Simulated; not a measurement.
# Timings for CBF2S: r²SCAN, CCSD(T) and more

CBF2S (SMILES F[B-](F)=C=S) has 5 atoms, and is taken here with a charge of −1 and with spin multiplicity 1. A run at the CCSD(T)/def2-SVPD level (113 basis functions) needed 14 s, on 2 threads of an Arm Neoverse V1. Every run below took under a minute.

Neighbour distances: C–S 1.61 Å, B–F 1.39 Å, B–C 1.44 Å. Single points, run with an electronic-structure code. Each run used 2 threads of an Arm Neoverse V1.

| Method | Basis | Energy (hartree) | Correlation energy (hartree) | HOMO–LUMO gap (eV) | Wall time | Notes |
| --- | --- | --- | --- | --- | --- | --- |
| PBE0 | def2-TZVPD (200 functions) | −660.66035 | – | 2.39 | 4.2 s | also forces |
| MP2 | def2-TZVPPD (205 functions) | −660.09550 | −0.91994 | – | 5.7 s | 9 frozen orbitals |
| CCSD(T) | def2-SVPD (113 functions) | −659.51825 | −0.78633 | – | 14 s | 9 frozen orbitals |

No ratio to PBE0/def2-TZVPD is drawn for MP2/def2-TZVPPD or CCSD(T)/def2-SVPD, since the runs differ in settings. The highest filled level lies above zero in at least one run, where the extra charge is then held only by the finite basis.

Another geometry was used too. Neighbour distances: C–S 1.62 Å, B–F 1.39 Å, B–C 1.42 Å. Single point, computed with an electronic-structure code. Settings: def2-SVPD (113 functions); no search from other starts. r²SCAN-D4 took 1.8 s on 2 threads of an Arm Neoverse V1. Result: energy −660.48689 hartree.

The CCSD(T)/def2-SVPD run was launched with `dft run input.yaml --threads 2 --pin off --max-ram 4350MiB --events-out events.jsonl --progress --plain --runs-dir runs`.

Each time is the wall time of a single run on a shared host, where other jobs can slow it. The times of the program are those of a development build of December 2026. Unless noted, its times include a search for a lower state from other starts. Results belong to these settings; their convergence is not shown here.
